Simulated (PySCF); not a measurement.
# The cost of calculations on C10H9BrO

C10H9BrO (SMILES CC(=O)c1ccc(Br)c2c1CC2) has 21 atoms, and is taken here as neutral and with spin multiplicity 1. A run at the PBE0/def2-SVP level (231 basis functions) finished in 14 s in PySCF, on 1 thread of an AMD EPYC 9B45 (Zen 5). Every run below took under a minute.

Neighbour distances: C–Br 1.91 Å, C–O 1.21 Å, C–C 1.37 to 1.56 Å, C–H 1.08 to 1.09 Å. NMR calculation, run with PySCF 2.14.0 (with in-house routines). Settings: 6-31G* (204 functions); density fitting. ωB97X-D took 39 s on 1 thread of an AMD EPYC 9B45 (Zen 5). Result: mean C shielding 89.8 ppm, mean H shielding 28.61 ppm, HOMO–LUMO gap 8.98 eV.

The geometry is the same as above. Single point, computed with PySCF 2.14.0 (with in-house routines). Settings: def2-SVP (231 functions); density fitting. PBE0 took 14 s on 1 thread of an AMD EPYC 9B45 (Zen 5). Result: energy −3034.35838 hartree, HOMO–LUMO gap 5.50 eV, dipole 1.41 D.

Times are wall-clock times, each measured once on a shared host, where other jobs can slow it. Results belong to these settings; their convergence is not shown here.
